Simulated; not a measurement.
# The cost of calculations on B2N2H6F2

B2N2H6F2 (SMILES F[B-]1(F)[NH2+][BH2-][NH2+]1) has 12 atoms, and is taken here as neutral and with spin multiplicity 1. A run at the CCSD(T)/def2-SVP level (114 basis functions) took 32 s, on 2 threads of an Arm Neoverse N1.

Neighbour distances: B–F 1.37 Å, B–N 1.59 to 1.60 Å, N–H 1.02 Å, B–H 1.22 Å. Single points, run with an electronic-structure code. Hardware for each run: 2 threads of an Arm Neoverse N1.
- PBE0 (def2-SVPD, 174 functions; also forces): 9.6 s; energy −362.10005 hartree, HOMO–LUMO gap 8.87 eV, dipole 1.31 D
- MP2 (def2-TZVPP, 270 functions; 6 frozen orbitals): 12 s; energy −362.17827 hartree, correlation energy −1.15514 hartree
- CCSD(T) (def2-SVP, 114 functions; 6 frozen orbitals): 32 s; energy −361.55904 hartree, correlation energy −0.96616 hartree

No ratio to PBE0/def2-SVPD is drawn for MP2/def2-TZVPP or CCSD(T)/def2-SVP, since the runs differ in settings.

Another geometry was used too. Neighbour distances: B–F 1.36 Å, B–N 1.58 to 1.60 Å, N–H 1.01 Å, B–H 1.18 Å. Single point, computed with an electronic-structure code. Settings: def2-SVP (114 functions); no search from other starts. r²SCAN-D4 took 3.6 s on 2 threads of an Arm Neoverse N1. Result: energy −362.27914 hartree, HOMO–LUMO gap 8.83 eV.

The CCSD(T)/def2-SVP run was launched with `dft run input.yaml --threads 2 --pin off --max-ram 5220MiB --events-out events.jsonl --progress --plain --runs-dir runs`.

Times are wall-clock times, each measured once on a host shared with other jobs, which makes it rough. The times of the program are those of a development build of December 2026. Unless noted, its times include a search for a lower state from other starts. Results belong to these settings; their convergence is not shown here.
